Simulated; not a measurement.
# Timings for C2OSi: HF and r²SCAN

C2OSi has 4 atoms, and is taken here as neutral and with spin multiplicity 1. A run at the r²SCAN-D4/def2-SVP level (60 basis functions) finished in 3.3 s, on 1 thread of an AMD EPYC (Zen 3). Every run below took under ten seconds.

Neighbour distances: Si–O 1.60 Å, Si–C 1.99 Å, C–O 1.46 Å, C–C 1.23 Å. Single points, computed with an electronic-structure code. Each one ran with 1 thread of an AMD EPYC (Zen 3).

| Method | Basis | Energy (hartree) | Wall time | Notes |
| --- | --- | --- | --- | --- |
| r²SCAN-D4 | def2-SVP (60 functions) | −440.40578 | 3.3 s | no search from other starts |
| HF | STO-3G (24 functions) | −434.03526 | 0.64 s |  |

No ratio is drawn from the two times, since the runs differ in settings.

The r²SCAN-D4/def2-SVP run was launched with `dft run input.yaml --threads 1 --pin off --max-ram 2610MiB --events-out events.jsonl --progress --plain --runs-dir runs`.

Times are wall-clock times, each measured once on a host shared with other jobs, which makes it rough. The times of the program are those of a development build of December 2026. Unless noted, its times include a search for a lower state from other starts. The results hold for the settings shown, and need not be converged.
